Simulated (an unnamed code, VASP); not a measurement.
# Tc12H at 2 levels of theory: results, times and hardware

The system is a supercell of composition Tc12H. A relaxation of the atoms at the r²SCAN-D3(BJ) level (13 atoms, 2×2×2 k mesh) needed 1.9 min in the unnamed code, on 2 threads of an Intel Xeon 6975P-C (Granite Rapids).

Starting cell: 13 atoms, edges of 5.480, 8.220 and 4.395 Å, angles of 90°, 90° and 120°, 13.19 Å³ per atom. Relaxation of the atoms, computed with the unnamed code. Settings: plane waves to 600 eV with PAW; a 2×2×2 k mesh; no spin polarisation. r²SCAN-D3(BJ) took 1.9 min on 2 threads of an Intel Xeon 6975P-C (Granite Rapids). Result: no gap.

Starting cell: 13 atoms, edges of 5.480, 8.220 and 4.395 Å, angles of 90°, 90° and 120°, 13.19 Å³ per atom. Its atoms' positions may differ from those above. Relaxation of the atoms, run with VASP 6.6.1. Settings: plane waves to 520 eV with PAW (H, Tc_pv); a 2×2×2 k mesh; no spin polarisation; LDA, with 2 MPI ranks on an AMD EPYC 7R43 (Zen 3). Result: no gap.

The r²SCAN-D3(BJ) run was launched with `dft run input.yaml --threads 2 --pin off --max-ram 5120MiB --backend cpu --events-out ev --progress --plain --runs-dir out`.

Each time is the wall time of a single run on a host shared with other jobs, which makes it rough. The times of the unnamed code are those of a development build of December 2026. The 2×2×2 mesh is coarse, and a denser one would cost more. The results hold for the settings shown, and need not be converged.
